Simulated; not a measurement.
# TiB63N64 at 3 levels of theory: results, times and hardware

The system is a supercell of composition TiB63N64 with a charge of +1 per cell. A run at the HSE06 level (128 atoms, 1×1×1 shifted k mesh) finished in 21 s, on one NVIDIA H100 GPU and 4 threads of an AMD EPYC 7R13 (Zen 3), building on an earlier run. Every run below took under a minute.

Cell: 128 atoms, edges of 9.953, 9.953 and 12.991 Å, angles of 90°, 90° and 120°, 8.71 Å³ per atom. Single points with forces, run with an electronic-structure code. Settings: no spin polarisation. Hardware for each run: one NVIDIA H100 GPU and 4 threads of an AMD EPYC 7R13 (Zen 3).

| Method | Basis | k mesh | Gap (eV) | Largest force (eV/Å) | Wall time | Notes |
| --- | --- | --- | --- | --- | --- | --- |
| PBE | PAW (an earlier set), 420 eV | 2×2×2 shifted | 2.33 | 0.074 | 9.6 s | started from an earlier run; also populations and analysis of states |
| r²SCAN | PAW (an earlier set), 500 eV | 1×1×1 shifted | 2.71 | 0.390 | 4.6 s |  |
| HSE06 | PAW (an earlier set), 420 eV | 1×1×1 shifted | 3.69 | 0.865 | 21 s | started from an earlier run; also populations and analysis of states |

No ratio to PBE is drawn for r²SCAN or HSE06, since the runs differ in settings.

Times are wall-clock times, each measured once on a host shared with other jobs, which makes it rough. Other jobs may have used the GPU too. The times of the program are those of a development build of December 2026. Gaps lie between the cell's highest filled and lowest empty level on the k mesh. The 1×1×1 mesh is coarse, and a denser one would cost more. The results hold for the settings shown, and need not be converged.
